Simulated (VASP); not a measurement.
Cd2P3Cl at 2 levels of theory: results, times and hardware

The system is a crystal of composition Cd2P3Cl. A relaxation of cell and atoms at the r²SCAN level (6 atoms, 6×6×10 k mesh) finished in 2.4 h in VASP, with 1 MPI rank on an AMD EPYC (Zen 5).

Starting cell: 6 atoms, space group P6/mmm, edges of 6.347, 6.347 and 3.865 Å, angles of 90°, 90° and 120°, 22.47 Å³ per atom. Relaxations of cell and atoms, run with VASP 6.6.1. Settings: a 6×6×10 k mesh; no spin polarisation.

Method  Basis                    Relaxed volume (Å³/atom)  Gap (eV)  Wall time  Hardware
PBE     PAW (Cd, Cl, P), 500 eV  19.58                     none      14 min     1 MPI rank, Intel Xeon
r²SCAN  PAW (Cd, Cl, P), 550 eV  19.21                     none      2.4 h      1 MPI rank, AMD EPYC (Zen 5)

No ratio is drawn from the two times, since the runs differ in hardware and settings. The time of r²SCAN includes a first relaxation with PBE, which took 15 min.

Each step of the r²SCAN run was launched with:
    mpirun -np 1 vasp_std > vasp.out

Each time is the wall time of a single run on a shared host, where other jobs can slow it. The results hold for the settings shown, and need not be converged.
